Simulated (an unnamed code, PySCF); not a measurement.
# Timings for C4H7NO2Si: r²SCAN, CCSD(T) and more

C4H7NO2Si (SMILES O=CN[SiH]1C=CCO1) has 15 atoms, and is taken here as neutral and with spin multiplicity 1. A run at the CCSD(T)/def2-SVP level (151 basis functions) needed 47 s in the unnamed code, on 4 threads of an Arm Neoverse V1.

Neighbour distances include: Si–O 1.70 Å, Si–N 1.80 Å, Si–C 1.86 Å, C–O 1.23 to 1.42 Å. Single points, computed with the unnamed code. Each run used 4 threads of an Arm Neoverse V1.

| Method | Basis | Energy (hartree) | Correlation energy (hartree) | Wall time | Notes |
| --- | --- | --- | --- | --- | --- |
| MP2 | def2-TZVPP (357 functions) | −650.29929 | −1.42056 | 17 s | 12 frozen orbitals |
| CCSD(T) | def2-SVP (151 functions) | −649.58595 | −1.23681 | 47 s | 12 frozen orbitals |

No ratio is drawn from the two times, since the runs differ in settings.

Another geometry was used too. Neighbour distances include: Si–O 1.64 Å, Si–N 1.75 Å, Si–C 1.88 Å, C–O 1.21 to 1.40 Å. NMR calculation with field gradients, computed with PySCF 2.14.0 (with in-house routines). Settings: pcSseg-1 (178 functions); density fitting; PBE0. Result: mean C shielding 52.2 ppm, mean H shielding 25.63 ppm, HOMO–LUMO gap 7.30 eV.

Neighbour distances include: Si–O 1.64 Å, Si–N 1.75 Å, Si–C 1.88 Å, C–O 1.21 to 1.40 Å. Single point, computed with the unnamed code. Settings: def2-SVP (151 functions); no search from other starts. r²SCAN-D4 took 2.2 s on 4 threads of an Arm Neoverse V1. Result: energy −650.80132 hartree.

The CCSD(T)/def2-SVP run was launched with `dft run input.yaml --threads 4 --pin off --max-ram 7830MiB --events-out events.jsonl --progress --plain --runs-dir runs`.

Times are wall-clock times, each measured once on a host shared with other jobs, which makes it rough. The times of the unnamed code are those of a development build of December 2026. Unless noted, its times include a search for a lower state from other starts. The results hold for the settings shown, and need not be converged.
